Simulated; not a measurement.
# The cost of calculations on HfZr4C3

The system is a crystal of composition HfZr4C3. A run at the r²SCAN level (8 atoms, 12×12×12 k mesh) finished in 2.8 min, on 1 thread of an Arm Neoverse V2. Every run below took under ten minutes.

Cell: 8 atoms, space group R-3m, edges of 13.562 Å, angles of 14.1°, 16.15 Å³ per atom. Single points with forces and stress, run with an electronic-structure code. Settings: a 12×12×12 k mesh; no spin polarisation. Each run used 1 thread of an Arm Neoverse V2.

| Method | Basis | Gap (eV) | Pressure (GPa) | Largest force (eV/Å) | Wall time | Notes |
| --- | --- | --- | --- | --- | --- | --- |
| PBE | PAW, 420 eV | none | 0.0 | 0.001 | 5.0 min | also bands on a path, DOS, Bader charges, populations and fields on a grid |
| r²SCAN | PAW, 500 eV | none | −0.2 | 0.054 | 2.8 min |  |

No ratio is drawn from the two times, since the runs differ in settings.

The r²SCAN run was launched with `dft run input.yaml --threads 1 --pin off --max-ram 2560MiB --backend cpu --events-out ev --progress --plain --runs-dir out`.

Each time is the wall time of a single run on a host shared with other jobs, which makes it rough. The times of the program are those of a development build of December 2026. The results hold for the settings shown, and need not be converged.
